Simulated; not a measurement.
# What r²SCAN and CCSD(T) cost for COSi2

COSi2 (SMILES O=[Si]=C=[Si]) has 4 atoms, and is taken here as neutral and with spin multiplicity 1. A run at the CCSD(T)/def2-TZVPP level (146 basis functions) finished in 14 s, on 2 threads of an Arm Neoverse V1. Every run below took under a minute.

Neighbour distances: Si–O 1.51 Å, Si–C 1.66 to 1.67 Å. Single points, computed with an electronic-structure code. Hardware for each run: 2 threads of an Arm Neoverse V1.
- PBE0 (def2-TZVPD, 163 functions; also forces): 3.3 s; energy −691.91060 hartree, HOMO–LUMO gap 5.15 eV, dipole 2.97 D
- CCSD(T) (def2-TZVPP, 146 functions; 12 frozen orbitals): 14 s; energy −691.18073 hartree, correlation energy −0.62587 hartree

No ratio is drawn from the two times, since the runs differ in settings.

Another geometry was used too. Neighbour distances: Si–O 1.51 Å, Si–C 1.73 to 1.74 Å. Single point, run with an electronic-structure code. Settings: def2-SVP (64 functions); no search from other starts. r²SCAN-D4 took 1.0 s on 2 threads of an Arm Neoverse V1. Result: energy −691.82732 hartree.

The CCSD(T)/def2-TZVPP run was launched with `dft run input.yaml --threads 2 --pin off --max-ram 4350MiB --events-out events.jsonl --progress --plain --runs-dir runs`.

Times are wall-clock times, each measured once on a host shared with other jobs, which makes it rough. The times of the program are those of a development build of December 2026. Unless noted, its times include a search for a lower state from other starts. Results belong to these settings; their convergence is not shown here.
